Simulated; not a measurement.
# C4H12B4 at 9 levels of theory: results, times and hardware

C4H12B4 has 20 atoms, and is taken here as neutral and with spin multiplicity 1. A run at the CCSD(T)/def2-SVP level (172 basis functions) needed 15 s, on one NVIDIA H100 GPU and 2 threads of an AMD EPYC 7R13 (Zen 3), building on an earlier run.

Neighbour distances include: C–C 1.43 to 1.54 Å, B–C 1.54 to 1.74 Å, B–B 1.75 to 1.80 Å, C–H 1.10 to 1.11 Å. Single points, run with an electronic-structure code. Settings: no search from other starts. Hardware for each run: one NVIDIA H100 GPU and 2 threads of an AMD EPYC 7R13 (Zen 3).

| Method | Basis | Energy (hartree) | Correlation energy (hartree) | HOMO–LUMO gap (eV) | Wall time | Notes |
| --- | --- | --- | --- | --- | --- | --- |
| PBE-D4 | def2-TZVP (320 functions) | −258.77380 | – | 5.05 | 15 s | started from an earlier run |
| r²SCAN-D4 | def2-TZVP (320 functions) | −258.98821 | – | 5.43 | 17 s | started from an earlier run |
| HF | def2-TZVP (320 functions) | −257.24582 | – | 12.52 | 14 s | started from an earlier run |
| B3LYP-D4 | 6-31G (96 functions) | −259.01839 | – | 6.82 | 11 s |  |
| PBE0-D4 | def2-TZVP (320 functions) | −258.82988 | – | 7.01 | 15 s | started from an earlier run |
| ωB97X-V | def2-TZVP (320 functions) | −259.08733 | – | 11.32 | 15 s | started from an earlier run |
| MP2 | def2-TZVP (320 functions) | −258.36437 | −1.11855 | – | 12 s | 8 frozen orbitals; started from an earlier run |
| RPA@PBE | def2-TZVP (320 functions) | −259.05042 | −1.86940 | – | 15 s | 8 frozen orbitals; started from an earlier run |
| CCSD(T) | def2-SVP (172 functions) | −258.05535 | −1.07355 | – | 15 s | 8 frozen orbitals; started from an earlier run |

No ratio to PBE-D4/def2-TZVP is drawn for the higher levels, because of different settings or a start from an earlier run. A busy host probably lengthened these runs.

The CCSD(T)/def2-SVP run was launched with `dft run in.yaml --threads 2 --pin off --events-out ev --progress --plain --max-ram 32768MiB --backend cuda --devices 0, --max-vram 18GiB`.

Each time is the wall time of a single run on a host shared with other jobs, which makes it rough. Other jobs may have used the GPU too. The program was a development build of December 2026, and later builds may differ in speed. The results hold for the settings shown, and need not be converged.
